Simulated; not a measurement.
# How long does CCSD(T) take for C3H5BeF?

C3H5BeF (SMILES [F][Be][CH]1CC1) has 10 atoms, and is taken here as neutral and with spin multiplicity 1. A run at the CCSD(T)/def2-SVP level (90 basis functions) took 6.6 s, on 2 threads of an Arm Neoverse V1. Every run below took under ten seconds.

Neighbour distances: Be–F 1.39 Å, C–C 1.49 to 1.53 Å, Be–C 1.66 Å, C–H 1.09 to 1.10 Å. Single points, computed with an electronic-structure code. Hardware for each run: 2 threads of an Arm Neoverse V1.

| Method | Basis | Energy (hartree) | Correlation energy (hartree) | Wall time | Notes |
| --- | --- | --- | --- | --- | --- |
| MP2 | def2-TZVPP (213 functions) | −231.55523 | −0.82670 | 3.9 s | 4 frozen orbitals |
| CCSD(T) | def2-SVP (90 functions) | −231.14487 | −0.68715 | 6.6 s | 4 frozen orbitals |

No ratio is drawn from the two times, since the runs differ in settings.

Another geometry was used too. Neighbour distances: Be–F 1.38 Å, C–C 1.48 to 1.52 Å, Be–C 1.70 Å, C–H 1.08 to 1.09 Å. Single point, computed with an electronic-structure code. Settings: def2-SVP (90 functions); no search from other starts. r²SCAN-D4 took 2.2 s on 2 threads of an Arm Neoverse V1. Result: energy −231.65709 hartree.

The CCSD(T)/def2-SVP run was launched with `dft run input.yaml --threads 2 --pin off --max-ram 4350MiB --events-out events.jsonl --progress --plain --runs-dir runs`.

Times are wall-clock times, each measured once on a host shared with other jobs, which makes it rough. The times of the program are those of a development build of December 2026. Unless noted, its times include a search for a lower state from other starts. The results hold for the settings shown, and need not be converged.
